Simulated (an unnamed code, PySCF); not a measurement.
# How long does MP2 take for Si2P2H6?

Si2P2H6 (SMILES [SiH2]1P[SiH2]P1) has 10 atoms, and is taken here as neutral and with spin multiplicity 1. A run at the MP2/def2-QZVP level (460 basis functions) took 18 s in the unnamed code, on 4 threads of an Arm Neoverse V1.

Neighbour distances: Si–P 2.27 Å, P–H 1.38 Å, Si–H 1.46 Å. TDDFT calculations with polarisability, run with PySCF 2.14.0 (with in-house routines). Settings: def2-SVPD (144 functions); density fitting. Each run used 1 thread of an Arm Neoverse V2.
- LC-ωPBE (3 singlets and 5 triplets): lowest singlet excitation 5.01 eV, HOMO–LUMO gap 10.13 eV
- PBE0 (6 singlets and 2 triplets): lowest singlet excitation 4.45 eV, HOMO–LUMO gap 5.64 eV

Neighbour distances: Si–P 2.27 Å, P–H 1.38 Å, Si–H 1.46 Å. Single point, computed with the unnamed code. Settings: def2-QZVP (460 functions). MP2 (20 frozen orbitals) took 18 s on 4 threads of an Arm Neoverse V1. Result: energy −1263.52405 hartree, correlation energy −0.59291 hartree.

The MP2/def2-QZVP run was launched with `dft run input.yaml --threads 4 --pin off --max-ram 10800MiB --backend cpu --events-out ev --progress --plain --runs-dir out`.

Times are wall-clock times, each measured once on a host shared with other jobs, which makes it rough. The times of the unnamed code are those of a development build of December 2026. Unless noted, its times include a search for a lower state from other starts. The results hold for the settings shown, and need not be converged.
